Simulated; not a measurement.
AlHF at 12 levels of theory: results, times and hardware

AlHF has 3 atoms, and is taken here with a charge of +1 and with spin multiplicity 3, which need not be its ground state. A run at the CCSD(T)/def2-QZVPP level (157 basis functions) finished in 34 s, on 4 threads of an Arm Neoverse N1. Every run below took under five minutes.

Neighbour distances: Al–F 1.66 Å, Al–H 1.61 Å. Single points, run with an electronic-structure code.

Method    Basis                       Energy (hartree)  Correlation energy (hartree)  Wall time  Hardware                                            Notes
PBE       cc-pVDZ (37 functions)      −342.20272        –                             1.6 s      1 thread, AMD EPYC 7R13 (Zen 3)                     unrestricted
r²SCAN    cc-pVDZ (37 functions)      −342.36877        –                             4.0 s      1 thread, AMD EPYC 7R13 (Zen 3)                     unrestricted
HF        cc-pVDZ (37 functions)      −341.54716        –                             0.45 s     1 thread, AMD EPYC 7R13 (Zen 3)                     unrestricted
B3LYP     cc-pVDZ (37 functions)      −342.45078        –                             1.0 s      1 thread, AMD EPYC 7R13 (Zen 3)                     unrestricted
PBE0      cc-pVDZ (37 functions)      −342.21988        –                             1.1 s      1 thread, AMD EPYC 7R13 (Zen 3)                     unrestricted
ωB97M-V   cc-pVDZ (37 functions)      −342.37937        –                             3.9 s      1 thread, AMD EPYC 7R13 (Zen 3)                     unrestricted
B2PLYP    cc-pVDZ (37 functions)      −342.24262        –                             1.2 s      1 thread, AMD EPYC 7R13 (Zen 3)                     6 frozen orbitals; unrestricted
RPA@PBE   cc-pVDZ (37 functions)      −341.88654        −0.37836                      2.2 s      1 thread, AMD EPYC 7R13 (Zen 3)                     6 frozen orbitals; unrestricted
CCSD(T)   cc-pVDZ (37 functions)      −341.77278        −0.22562                      3.7 s      1 thread, AMD EPYC 7R13 (Zen 3)                     6 frozen orbitals; unrestricted
CCSD(T)   def2-QZVPP (157 functions)  −341.94083        −0.32113                      34 s       4 threads, Arm Neoverse N1                          6 frozen orbitals; unrestricted
CCSDT(Q)  cc-pVDZ (37 functions)      −341.77417        −0.22700                      15 s       1 thread, AMD EPYC 7R13 (Zen 3)                     6 frozen orbitals; unrestricted
CCSDTQ    cc-pVDZ (37 functions)      −341.77397        −0.22680                      70 s       1 × NVIDIA H100 + 2 threads, AMD EPYC 7R13 (Zen 3)  6 frozen orbitals; unrestricted
full CI   6-31G (24 functions)        −341.63001        –                             20 s       1 × NVIDIA H100 + 2 threads, AMD EPYC 7R13 (Zen 3)  6 frozen orbitals; restricted open-shell

No ratio to PBE/cc-pVDZ is drawn for the higher levels, because of different hardware or settings or searches for a lower state. CCSDTQ/cc-pVDZ lies 1.19 millihartree below CCSD(T)/cc-pVDZ.

The CCSD(T)/def2-QZVPP run was launched with:
    dft run in.yaml --threads 4 --pin off --events-out ev --progress --plain --max-ram 9574MiB

Times are wall-clock times, each measured once on a shared host, where other jobs can slow it. Other jobs may have used the GPU too. The program was a development build of December 2026, and later builds may differ in speed. Unless noted, its times include a search for a lower state from other starts. Results belong to these settings; their convergence is not shown here.
